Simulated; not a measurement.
# SiNH4F: results and run times by method

SiNH4F has 7 atoms, and is taken here as neutral and with spin multiplicity 1. A geometry optimisation at the B3LYP-D4/def2-SVP level (66 basis functions) finished in 19 s, on 1 thread of an Intel Xeon Platinum 8488C (Sapphire Rapids). Every run below took under a minute.

Neighbour distances at the start: Si–F 1.65 Å, Si–H 1.55 Å, N–H 1.02 to 1.04 Å. No bond of normal length joins SiHF and NH3, which come within 2.67 Å. Geometry optimisation, computed with an electronic-structure code. Settings: def2-SVP (66 functions). B3LYP-D4 took 19 s on 1 thread of an Intel Xeon Platinum 8488C (Sapphire Rapids). Result: energy −446.33224 hartree, dipole 5.42 D.

Neighbour distances at the start: Si–F 1.63 Å, Si–H 1.55 Å, N–H 1.02 to 1.04 Å. No bond of normal length joins SiHF and NH3, which come within 2.67 Å. Geometry optimisation, computed with an electronic-structure code. Settings: 6-31G* (57 functions). r²SCAN-D4 took 35 s on 1 thread of an AMD EPYC 7R43 (Zen 3). Result: energy −446.38562 hartree, dipole 5.71 D.

The B3LYP-D4/def2-SVP run was launched with `dft run input.yaml --threads 1 --pin off --max-ram 2048MiB --backend cpu --events-out ev --progress --plain --runs-dir out`.

Times are wall-clock times, each measured once on a shared host, where other jobs can slow it. The times of the program are those of a development build of December 2026. Unless noted, its times include a search for a lower state from other starts. The results hold for the settings shown, and need not be converged.
